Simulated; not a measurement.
# What PBE and CCSD(T) cost for C4H7ClO

C4H7ClO (SMILES C=CC(Cl)OC) has 13 atoms, and is taken here as neutral and with spin multiplicity 1. A run at the CCSD(T)/def2-TZVPP level (295 basis functions) finished in 8.5 s, on one NVIDIA H100 GPU and 2 threads of an AMD EPYC 7R13 (Zen 3). Every run below took under a minute.

Neighbour distances: C–Cl 1.85 Å, C–O 1.36 to 1.41 Å, C–C 1.32 to 1.49 Å, C–H 1.08 to 1.10 Å. Single points, computed with an electronic-structure code. Each one ran with one NVIDIA H100 GPU and 2 threads of an AMD EPYC 7R13 (Zen 3).

| Method | Basis | Energy (hartree) | Correlation energy (hartree) | HOMO–LUMO gap (eV) | Dipole (D) | Wall time | Notes |
| --- | --- | --- | --- | --- | --- | --- | --- |
| PBE-D4 | def2-TZVPP (295 functions) | −691.66065 | – | 5.21 | 1.98 | 6.5 s | also forces |
| r²SCAN-D4 | def2-TZVPP (295 functions) | −691.96964 | – | 5.65 | 2.08 | 7.5 s | also forces |
| B3LYP-D4 | def2-TZVPP (295 functions) | −692.17010 | – | 6.92 | 2.02 | 7.0 s | also forces |
| PBE0-D4 | def2-TZVPP (295 functions) | −691.71518 | – | 7.40 | – | 7.0 s |  |
| ωB97X-V | def2-TZVPP (295 functions) | −691.99308 | – | 12.00 | – | 8.5 s |  |
| B2PLYP | def2-TZVPP (295 functions) | −691.80628 | – | – | – | 11 s | 10 frozen orbitals |
| MP2 | def2-QZVPP (565 functions) | −691.17278 | −1.17313 | – | – | 9.6 s | 10 frozen orbitals |
| CCSD(T) | def2-TZVPP (295 functions) | −691.16893 | −1.19256 | – | – | 8.5 s | 10 frozen orbitals |

No ratio to PBE-D4/def2-TZVPP is drawn for the higher levels, because of different settings or a GPU on a shared host. A busy host probably lengthened several of these runs.

The CCSD(T)/def2-TZVPP run was launched with `dft run in.yaml --threads 2 --pin off --events-out ev --progress --plain --max-ram 32768MiB --backend cuda --devices 0, --max-vram 18GiB`.

Times are wall-clock times, each measured once on a host shared with other jobs, which makes it rough. Other jobs may have used the GPU too. The program was a development build of December 2026, and later builds may differ in speed. Unless noted, its times include a search for a lower state from other starts. Results belong to these settings; their convergence is not shown here.
